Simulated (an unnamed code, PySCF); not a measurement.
# Timings for C4H9BS2: r²SCAN, CCSD(T) and more

C4H9BS2 (SMILES CB1SCC(C)S1) has 16 atoms, and is taken here as neutral and with spin multiplicity 1. A run at the CCSD(T)/def2-SVP level (151 basis functions) took 29 s in the unnamed code, on 4 threads of an Arm Neoverse V2.

Neighbour distances include: C–S 1.83 to 1.84 Å, B–S 1.80 Å, C–C 1.52 Å, B–C 1.57 Å. Single points, computed with the unnamed code. Each one ran with 4 threads of an Arm Neoverse V2.

| Method | Basis | Energy (hartree) | Correlation energy (hartree) | Wall time | Notes |
| --- | --- | --- | --- | --- | --- |
| MP2 | def2-TZVPP (365 functions) | −977.76265 | −1.14173 | 9.3 s | 15 frozen orbitals |
| CCSD(T) | def2-SVP (151 functions) | −977.17666 | −1.02567 | 29 s | 15 frozen orbitals |

No cost ratio is given, since the runs differ in settings.

Another geometry was used too. Neighbour distances include: C–S 1.83 to 1.85 Å, B–S 1.79 Å, C–C 1.52 Å, B–C 1.58 Å. TDDFT calculation with polarisability, computed with PySCF 2.14.0 (with in-house routines). Settings: def2-SVPD (226 functions); density fitting; PBE0 (6 singlets and 2 triplets). Result: lowest singlet excitation 5.33 eV, HOMO–LUMO gap 6.39 eV.

Another geometry was used too. Neighbour distances include: C–S 1.83 to 1.85 Å, B–S 1.79 to 1.80 Å, C–C 1.52 Å, B–C 1.58 Å. Single point, computed with the unnamed code. Settings: def2-SVP (151 functions); no search from other starts. r²SCAN-D4 took 2.1 s on 4 threads of an Arm Neoverse V2. Result: energy −978.61431 hartree.

The CCSD(T)/def2-SVP run was launched with `dft run input.yaml --threads 4 --pin off --max-ram 7830MiB --events-out events.jsonl --progress --plain --runs-dir runs`.

Each time is the wall time of a single run on a shared host, where other jobs can slow it. The times of the unnamed code are those of a development build of December 2026. Unless noted, its times include a search for a lower state from other starts. Results belong to these settings; their convergence is not shown here.
